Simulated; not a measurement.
# How long does CCSD(T) take for C4H12Si?

C4H12Si (SMILES CC(C)(C)[SiH3]) has 17 atoms, and is taken here as neutral and with spin multiplicity 1. A run at the CCSD(T)/def2-TZVPP level (334 basis functions) needed 4.3 min, on 4 threads of an Intel Xeon 6975P-C (Granite Rapids). Every run below took under five minutes.

Neighbour distances: Si–C 1.89 Å, C–C 1.53 Å, Si–H 1.49 Å, C–H 1.09 to 1.10 Å. Single points, computed with an electronic-structure code. Each run used 4 threads of an Intel Xeon 6975P-C (Granite Rapids).

| Method | Basis | Energy (hartree) | Correlation energy (hartree) | HOMO–LUMO gap (eV) | Dipole (D) | Wall time | Notes |
| --- | --- | --- | --- | --- | --- | --- | --- |
| LDA | def2-TZVPP (334 functions) | −446.50028 | – | 6.33 | – | 1.2 s |  |
| BLYP-D4 | def2-TZVPP (334 functions) | −449.12087 | – | 6.52 | – | 1.9 s |  |
| B97M-V | def2-TZVPP (334 functions) | −449.14007 | – | 6.97 | – | 6.0 s |  |
| r²SCAN-D4 | def2-TZVPP (334 functions) | −449.07928 | – | 7.23 | 0.86 | 3.5 s | also forces |
| BHLYP-D4 | def2-TZVPP (334 functions) | −449.11764 | – | 10.44 | – | 2.7 s |  |
| HSE06-D4 | def2-TZVPP (334 functions) | −448.87515 | – | 7.77 | – | 2.9 s |  |
| PBE0-D4 | def2-TZVPP (334 functions) | −448.89356 | – | 8.54 | – | 2.8 s |  |
| B2PLYP | def2-TZVPP (334 functions) | −448.92461 | – | – | – | 5.0 s | 9 frozen orbitals |
| MP2 | def2-QZVPP (658 functions) | −448.37478 | −0.90127 | – | – | 29 s | 9 frozen orbitals |
| RPA@PBE | def2-TZVPP (334 functions) | −448.88590 | −1.48369 | – | – | 5.5 s | 9 frozen orbitals |
| CCSD(T) | def2-TZVPP (334 functions) | −448.40734 | −0.95044 | – | – | 4.3 min | 9 frozen orbitals |

On like hardware and at like settings, B2PLYP/def2-TZVPP took about 4.0 times as long as LDA/def2-TZVPP, RPA@PBE/def2-TZVPP about 4.4 times and CCSD(T)/def2-TZVPP about 210 times. No ratio to LDA/def2-TZVPP is drawn for r²SCAN-D4/def2-TZVPP or MP2/def2-QZVPP, since the runs differ in settings.

The CCSD(T)/def2-TZVPP run was launched with `dft run in.yaml --threads 4 --pin off --events-out ev --progress --plain --max-ram 11315MiB`.

Each time is the wall time of a single run on a host shared with other jobs, which makes it rough. The times of the program are those of a development build of December 2026. Unless noted, its times include a search for a lower state from other starts. Results belong to these settings; their convergence is not shown here.
